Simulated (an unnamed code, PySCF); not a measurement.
# C8H7N at 7 levels of theory: results, times and hardware

C8H7N (SMILES Cc1ccc(C#N)cc1) has 16 atoms, and is taken here as neutral and with spin multiplicity 1.

Neighbour distances: C–N 1.15 Å, C–C 1.38 to 1.50 Å, C–H 1.08 to 1.09 Å. NMR calculations, run with PySCF 2.14.0 (with in-house routines). Settings: pcSseg-2 (422 functions); density fitting. Each one ran with 2 threads of an Intel Xeon at 2.5 GHz.

| Method | Mean C shielding (ppm) | Mean H shielding (ppm) | HOMO–LUMO gap (eV) | Wall time | Notes |
| --- | --- | --- | --- | --- | --- |
| KT3 | 69.5 | 26.33 | 4.27 | 3.8 min |  |
| B97-2 | 64.0 | 26.19 | 5.78 | 3.1 min |  |
| PBE0 | 62.2 | 26.03 | 6.05 | 3.7 min | also field gradients |
| ωB97X-D | 61.0 | 26.14 | 9.45 | 4.2 min |  |

With matching settings and hardware, ωB97X-D took about 1.1 times as long as KT3. No ratio to KT3 is drawn for PBE0, since the runs differ in settings.

Another geometry was used too. Neighbour distances: C–N 1.16 Å, C–C 1.39 to 1.51 Å, C–H 1.09 to 1.10 Å. Single points, run with the unnamed code. Each one ran with 2 threads of an Arm Neoverse V2.

| Method | Basis | Energy (hartree) | Correlation energy (hartree) | Notes |
| --- | --- | --- | --- | --- |
| MP2 | def2-TZVPP (377 functions) | −363.04756 | −1.44777 | 9 frozen orbitals |
| CCSD(T) | def2-SVP (161 functions) | −362.50147 | −1.29903 | 9 frozen orbitals |

Neighbour distances: C–N 1.15 Å, C–C 1.38 to 1.50 Å, C–H 1.08 to 1.09 Å. Single point, computed with the unnamed code. Settings: def2-SVP (161 functions); no search from other starts. r²SCAN-D4 result: energy −363.32647 hartree, HOMO–LUMO gap 4.58 eV.

The MP2/def2-TZVPP run was launched with `dft run input.yaml --threads 2 --pin off --max-ram 5220MiB --events-out events.jsonl --progress --plain --runs-dir runs`.

Times are wall-clock times, each measured once on a host shared with other jobs, which makes it rough. The unnamed code was a development build of December 2026. Results belong to these settings; their convergence is not shown here.
